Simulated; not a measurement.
# BH5O2F2: results and run times by method

BH5O2F2 has 10 atoms, and is taken here as neutral and with spin multiplicity 1. A run at the CCSD(T)/def2-TZVPP level (225 basis functions) took 2.6 min, on 4 threads of an Intel Xeon at 2.5 GHz.

Neighbour distances include: B–F 1.35 Å, B–O 1.35 Å, F–H 0.93 Å, O–H 0.96 Å. No bond of normal length joins BH2O2F, H2 and HF, which come within 1.82 Å. The geometry need not be a minimum. Single points, run with an electronic-structure code. Each one ran with 4 threads of an Intel Xeon at 2.5 GHz.

| Method | Basis | Energy (hartree) | Correlation energy (hartree) | HOMO–LUMO gap (eV) | Wall time | Notes |
| --- | --- | --- | --- | --- | --- | --- |
| LDA | def2-TZVPP (225 functions) | −375.65011 | – | – | 2.0 s |  |
| PBE-D4 | def2-TZVPP (225 functions) | −377.92194 | – | – | 2.9 s |  |
| B97M-V | def2-TZVPP (225 functions) | −378.20552 | – | – | 8.5 s |  |
| r²SCAN-D4 | def2-TZVPP (225 functions) | −378.14359 | – | – | 3.7 s |  |
| HF | STO-3G (30 functions) | −371.10603 | – | – | 0.36 s |  |
| B3LYP-D4 | def2-TZVPP (225 functions) | −378.33772 | – | – | 3.2 s |  |
| PBE0-D4 | def2-TZVPP (225 functions) | −377.92906 | – | 10.34 | 3.2 s |  |
| ωB97M-V | def2-TZVPP (225 functions) | −378.20204 | – | – | 8.5 s |  |
| B2PLYP | def2-TZVPP (225 functions) | −378.09241 | – | – | 6.5 s | 5 frozen orbitals |
| MP2 | def2-QZVPP (435 functions) | −377.76949 | −1.22353 | – | 26 s | 5 frozen orbitals |
| RPA@PBE | def2-TZVPP (225 functions) | −378.19316 | −1.72107 | – | 7.5 s | 5 frozen orbitals |
| CCSD(T) | def2-TZVPP (225 functions) | −377.70397 | −1.17604 | – | 2.6 min | 5 frozen orbitals |

With matching settings and hardware, B2PLYP/def2-TZVPP took about 2.3 times as long as PBE-D4/def2-TZVPP, RPA@PBE/def2-TZVPP about 2.6 times and CCSD(T)/def2-TZVPP about 54 times. No ratio to PBE-D4/def2-TZVPP is drawn for MP2/def2-QZVPP, since the runs differ in settings.

The CCSD(T)/def2-TZVPP run was launched with `dft run in.yaml --threads 4 --pin off --events-out ev --progress --plain --max-ram 9574MiB`.

Each time is the wall time of a single run on a shared host, where other jobs can slow it. The program was a development build of December 2026, and later builds may differ in speed. Unless noted, its times include a search for a lower state from other starts. Results belong to these settings; their convergence is not shown here.
